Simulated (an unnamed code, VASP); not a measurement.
# UYAs2: results and run times by method

The system is a crystal of composition UYAs2. A run at the HSE06 level (4 atoms, 4×4×4 k mesh) needed 90 s in the unnamed code, on 4 threads of an Arm Neoverse V1, building on an earlier run.

Cell: 4 atoms, space group P4/mmm, edges of 4.200, 4.200 and 5.956 Å, angles of 90°, 26.26 Å³ per atom. Single points with forces, stress, populations and fields on a grid, run with the unnamed code. Settings: plane waves to 420 eV with PAW; a 4×4×4 k mesh; spin-polarised. Each one ran with 4 threads of an Arm Neoverse V1.
- PBE: 40 s; no gap, pressure −5.3 GPa, net moment 2.66 μB
- HSE06 (started from an earlier run; also DOS): 90 s; no gap, pressure −2.3 GPa, net moment 2.84 μB

No cost ratio is given, since the runs differ in settings.

Another cell: 4 atoms, space group P4/mmm, edges of 4.187, 4.187 and 5.940 Å, angles of 90°, 26.03 Å³ per atom. Single point with forces, stress and populations, computed with VASP 6.6.1. Settings: plane waves to 800 eV with PAW (As, U, Y_sv); a 6×6×4 k mesh; spin-polarised; r²SCAN+U (U = 2 eV on U). Result: no gap, pressure −2.3 GPa, net moment 2.69 μB.

The HSE06 run was launched with `dft run input.yaml --threads 4 --pin off --max-ram 6144MiB --backend cpu --events-out ev --progress --plain --runs-dir out`.

Times are wall-clock times, each measured once on a host shared with other jobs, which makes it rough. The times of the unnamed code are those of a development build of December 2026. With spin, its times can include a search for a lower state. Some runs may not have reached the lowest state. The results hold for the settings shown, and need not be converged.
